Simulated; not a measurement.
# The cost of calculations on Ga16SiAs14

The system is a supercell of composition Ga16SiAs14 with a charge of +1 per cell. A run at the HSE06 level (31 atoms, 1×1×1 shifted k mesh) finished in 68 s, on one NVIDIA H100 GPU and 2 threads of an AMD EPYC 7R13 (Zen 3), building on an earlier run.

Cell: 31 atoms, edges of 9.812 Å, angles of 109.5°, 23.46 Å³ per atom. Single points with forces, computed with an electronic-structure code. Settings: a 1×1×1 shifted k mesh; spin-polarised; total moment held. Each run used one NVIDIA H100 GPU and 2 threads of an AMD EPYC 7R13 (Zen 3).

| Method | Basis | Gap (eV) | Largest force (eV/Å) | Net moment (μB) | Wall time | Notes |
| --- | --- | --- | --- | --- | --- | --- |
| LDA | PAW (an earlier set), 420 eV | 0.12 | 0.291 | 1.00 | 8.7 s |  |
| PBE | PAW (an earlier set), 550 eV | 0.18 | 0.040 | 1.00 | 9.7 s |  |
| r²SCAN | PAW (an earlier set), 500 eV | 0.29 | 0.267 | 1.00 | 8.3 s |  |
| HSE06 | PAW (an earlier set), 420 eV | – | 0.258 | – | 68 s | started from an earlier run; also populations, field gradients and analysis of states |

No ratio to PBE is drawn for r²SCAN or HSE06, since the runs differ in settings. At one k point in this cell, the results of HSE06 may be off.

Each time is the wall time of a single run on a host shared with other jobs, which makes it rough. Other jobs may have used the GPU too. The program was a development build of December 2026, and later builds may differ in speed. With spin, its times can include a search for a lower state. Gaps lie between the cell's highest filled and lowest empty level on the k mesh. The 1×1×1 mesh is coarse, and a denser one would cost more. The results hold for the settings shown, and need not be converged.
